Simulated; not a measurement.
# What PBEsol and HSE06 cost for SnSi17N24

The system is a supercell of composition SnSi17N24. A run at the HSE06 level (42 atoms, 1×1×1 shifted k mesh) needed 21 s, on one NVIDIA H100 GPU and 2 threads of an AMD EPYC 7R13 (Zen 3). Every run below took under a minute.

Cell: 42 atoms, edges of 7.625, 7.625 and 8.731 Å, angles of 90°, 90° and 120°, 10.47 Å³ per atom. Single point with forces, populations and analysis of states, run with an electronic-structure code. Settings: plane waves to 420 eV with PAW; a 1×1×1 shifted k mesh; no spin polarisation; symmetry off. HSE06 took 21 s on one NVIDIA H100 GPU and 2 threads of an AMD EPYC 7R13 (Zen 3). Result: gap 6.47 eV, largest force 0.132 eV/Å.

Starting cell: 42 atoms, edges of 7.625, 7.625 and 8.731 Å, angles of 90°, 90° and 120°, 10.47 Å³ per atom. Its atoms' positions may differ from those above. Relaxation of the atoms, run with an electronic-structure code. Further output: populations and fields on a grid. Settings: plane waves to 420 eV with PAW; a 1×1×1 shifted k mesh; no spin polarisation; symmetry off. PBEsol took 9.3 s on one NVIDIA H100 GPU and 2 threads of an AMD EPYC 7R13 (Zen 3). Result: gap 4.78 eV.

The HSE06 run was launched with `dft run in.yaml --threads 2 --pin off --max-ram 30400MiB --runs-dir r --events-out ev --progress --plain --backend cuda --devices 0, --max-vram 18GiB`.

Times are wall-clock times, each measured once on a host shared with other jobs, which makes it rough. Other jobs may have used the GPU too. The program was a development build of December 2026, and later builds may differ in speed. Gaps lie between the cell's highest filled and lowest empty level on the k mesh. The 1×1×1 mesh is coarse, and a denser one would cost more. The results hold for the settings shown, and need not be converged.
